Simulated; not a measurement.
# GeH2O3: results and run times by method

GeH2O3 has 6 atoms, and is taken here with a charge of −1 and with spin multiplicity 2. A run at the PBE0-D4/def2-TZVPD level (192 basis functions) took 5.0 s, on 4 threads of an Arm Neoverse V2, building on an earlier run. Every run below took under ten seconds.

Neighbour distances: Ge–O 1.77 to 1.80 Å, O–O 1.61 Å, Ge–H 1.53 Å, O–H 0.98 Å. Single points, computed with an electronic-structure code. Settings: def2-TZVPD (192 functions); unrestricted; no search from other starts; started from an earlier run. Hardware for each run: 4 threads of an Arm Neoverse V2.
- PBE-D4: 6.0 s; energy −2303.37518 hartree
- r²SCAN-D4: 7.0 s; energy −2303.79048 hartree
- PBE0-D4: 5.0 s; energy −2303.39692 hartree

No ratio to PBE-D4 is drawn for r²SCAN-D4 or PBE0-D4, because of a start from an earlier run. The highest filled level lies above zero in at least one run, where the extra charge is then held only by the finite basis.

The PBE0-D4 run was launched with `dft run in.yaml --threads 4 --pin off --events-out ev --progress --plain --max-ram 3916MiB`.

Times are wall-clock times, each measured once on a shared host, where other jobs can slow it. The times of the program are those of a development build of December 2026. Results belong to these settings; their convergence is not shown here.
